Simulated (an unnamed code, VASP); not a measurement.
# What HSE06 cost for Mg6Zn10O16

The system is an interface cell of composition Mg6Zn10O16. A run at the HSE06 level (32 atoms, 4×4×1 k mesh) needed 18 s in the unnamed code, on one NVIDIA H100 GPU and 4 threads of an AMD EPYC 7R13 (Zen 3).

Cell: 32 atoms, edges of 2.980, 2.980 and 34.263 Å, angles of 90°. Single points with forces, populations, fields on a grid and analysis of states, run with the unnamed code. Settings: a 4×4×1 k mesh; no spin polarisation. Hardware for each run: one NVIDIA H100 GPU and 4 threads of an AMD EPYC 7R13 (Zen 3).
- r²SCAN (plane waves to 500 eV with PAW): 3.4 s; gap 1.78 eV, largest force 0.047 eV/Å
- HSE06 (plane waves to 420 eV with PAW): 18 s; gap 2.97 eV, largest force 0.074 eV/Å

No cost ratio is given, since the runs differ in settings.

The cell is the same as above. Single point with forces and stress, run with VASP 6.6.1. Settings: plane waves to 520 eV with PAW (Mg, O, Zn); a 6×6×1 k mesh; no spin polarisation. PBEsol result: gap 1.07 eV, largest force 0.052 eV/Å.

The HSE06 run was launched with `dft run in.yaml --threads 4 --pin off --max-ram 42750MiB --runs-dir r --events-out ev --progress --plain --backend cuda --devices 0, --max-vram 37GiB`.

Each time is the wall time of a single run on a shared host, where other jobs can slow it. Other jobs may have used the GPU too. The unnamed code was a development build of December 2026, and later builds may differ in speed. Gaps lie between the cell's highest filled and lowest empty level on the k mesh. Results belong to these settings; their convergence is not shown here.
